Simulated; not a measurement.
C5H4F2O: results and run times by method

C5H4F2O (SMILES FC1=CCC=C(F)O1) has 12 atoms, and is taken here as neutral and with spin multiplicity 1. A run at the r²SCAN-D4/def2-SVP level (132 basis functions) took 1.6 s, on 4 threads of an Arm Neoverse V2. Every run below took under ten seconds.

Neighbour distances: C–F 1.33 Å, C–O 1.36 Å, C–C 1.32 to 1.50 Å, C–H 1.08 to 1.10 Å. Single points, computed with an electronic-structure code. Each one ran with 4 threads of an Arm Neoverse V2.

Method     Basis                     Energy (hartree)  Wall time  Notes
r²SCAN-D4  def2-SVP (132 functions)  −467.21398        1.6 s      no search from other starts
HF         STO-3G (44 functions)     −459.23231        0.16 s

No cost ratio is given, since the runs differ in settings.

The r²SCAN-D4/def2-SVP run was launched with:
    dft run input.yaml --threads 4 --pin off --max-ram 7830MiB --events-out events.jsonl --progress --plain --runs-dir runs

Times are wall-clock times, each measured once on a shared host, where other jobs can slow it. The program was a development build of December 2026, and later builds may differ in speed. Unless noted, its times include a search for a lower state from other starts. Results belong to these settings; their convergence is not shown here.
